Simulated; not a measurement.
# Li5Sn at 6 levels of theory: results, times and hardware

Li5Sn has 6 atoms, and is taken here with a charge of −1 and with spin multiplicity 1. A run at the CCSD(T)/def2-TZVPPD level (166 basis functions) finished in 37 s, on 4 threads of an Arm Neoverse V1, building on an earlier run.

Neighbour distances: Li–Sn 2.57 to 2.71 Å, Li–Li 2.88 to 3.08 Å. Single points, run with an electronic-structure code. Settings: no search from other starts; core potential; started from an earlier run. Each one ran with 4 threads of an Arm Neoverse V1.
- PBE-D4 (def2-TZVPD, 141 functions; also forces): 1.7 s; energy −251.86455 hartree, HOMO–LUMO gap 0.62 eV
- r²SCAN-D4 (def2-TZVPD, 141 functions): 2.9 s; energy −252.02703 hartree, HOMO–LUMO gap 0.79 eV
- CAM-B3LYP-D4 (def2-TZVPD, 141 functions): 2.6 s; energy −251.86816 hartree, HOMO–LUMO gap 2.70 eV
- PBE0-D4 (def2-TZVPD, 141 functions): 1.9 s; energy −251.88749 hartree, HOMO–LUMO gap 1.49 eV
- r²SCAN0-D4 (def2-TZVPD, 141 functions): 3.3 s; energy −251.99442 hartree, HOMO–LUMO gap 1.57 eV
- CCSD(T) (def2-TZVPPD, 166 functions; 4 frozen orbitals): 37 s; energy −251.24853 hartree, correlation energy −0.62031 hartree

No ratio to PBE-D4/def2-TZVPD is drawn for the higher levels, since the runs differ in settings. The highest filled level lies above zero in at least one run, where the extra charge is then held only by the finite basis.

The CCSD(T)/def2-TZVPPD run was launched with `dft run in.yaml --threads 4 --pin off --events-out ev --progress --plain --max-ram 3916MiB`.

Times are wall-clock times, each measured once on a shared host, where other jobs can slow it. The times of the program are those of a development build of December 2026. The results hold for the settings shown, and need not be converged.
